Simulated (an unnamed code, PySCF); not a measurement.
C2H10BNSi at 9 levels of theory: results, times and hardware

C2H10BNSi has 15 atoms, and is taken here as neutral and with spin multiplicity 1. A run at the CCSD(T)/def2-TZVP level (221 basis functions) took 9.0 min in PySCF, on 2 threads of an Intel Xeon 6975P-C (Granite Rapids).

Neighbour distances include: Si–N 1.74 Å, B–N 1.41 Å, B–C 1.58 Å, Si–H 1.49 Å. Single points, computed with PySCF 2.14.0. Settings: density fitting.

Method     Basis                       Energy (hartree)  Correlation energy (hartree)  HOMO–LUMO gap (eV)  Dipole (D)  Wall time  Hardware                                              Notes
PBE-D4     def2-TZVPP (306 functions)  −451.09674        –                             6.27                0.71        33 s       2 threads, Intel Xeon Platinum 8259CL (Cascade Lake)
SVWN5      def2-TZVPP (306 functions)  −448.79222        –                             6.15                0.70        25 s       2 threads, Intel Xeon Platinum 8259CL (Cascade Lake)
r²SCAN-D4  def2-TZVPP (306 functions)  −451.35023        –                             6.92                0.72        59 s       2 threads, Intel Xeon Platinum 8259CL (Cascade Lake)
B3LYP-D4   def2-TZVPP (306 functions)  −451.53225        –                             7.95                0.71        23 s       2 threads, Intel Xeon Platinum 8259CL (Cascade Lake)
PBE0-D4    def2-TZVPP (306 functions)  −451.15749        –                             8.43                0.71        23 s       2 threads, Intel Xeon Platinum 8259CL (Cascade Lake)
ωB97M-V    def2-TZVPP (306 functions)  −451.36094        –                             12.13               0.73        2.6 min    2 threads, Intel Xeon Platinum 8259CL (Cascade Lake)
B2PLYP     def2-TZVPP (306 functions)  −451.20356        –                             –                   –           27 s       2 threads, Intel Xeon Platinum 8259CL (Cascade Lake)  9 frozen orbitals
MP2        def2-TZVPP (306 functions)  −450.58026        −0.79651                      –                   –           6.0 s      2 threads, Intel Xeon Platinum 8259CL (Cascade Lake)  9 frozen orbitals
CCSD(T)    def2-SVP (124 functions)    −450.23712        −0.73591                      –                   –           78 s       2 threads, Intel Xeon Platinum 8259CL (Cascade Lake)  9 frozen orbitals
CCSD(T)    def2-TZVP (221 functions)   −450.64449        −0.86422                      –                   –           9.0 min    2 threads, Intel Xeon 6975P-C (Granite Rapids)        9 frozen orbitals

With matching settings and hardware, ωB97M-V/def2-TZVPP took about 4.7 times as long as PBE-D4/def2-TZVPP, B2PLYP/def2-TZVPP about 0.81 times and MP2/def2-TZVPP about 0.18 times. A ratio under one can come from fewer iterations or a quieter host. No ratio to PBE-D4/def2-TZVPP is drawn for CCSD(T)/def2-SVP or CCSD(T)/def2-TZVP, since the runs differ in hardware or settings.

Another geometry was used too. Neighbour distances include: Si–N 1.76 Å, B–N 1.42 Å, B–C 1.58 Å, Si–H 1.49 Å. Single points, run with the unnamed code. Settings: def2-TZVPP. Each run used 8 threads of an Intel Xeon 6975P-C (Granite Rapids).

Method     Energy (hartree)  Dipole (D)  Notes
PBE-D4     −451.09703        0.69        also forces
r²SCAN-D4  −451.34963        0.70        also forces
PBE0-D4    −451.15683        0.69        also forces
B2PLYP     −451.20292        –
MP2        −450.57985        –
CCSD(T)    −450.67337        –

The CCSD(T)/def2-TZVP run was launched with:
    python input.py

Each time is the wall time of a single run on a shared host, where other jobs can slow it. The results hold for the settings shown, and need not be converged.
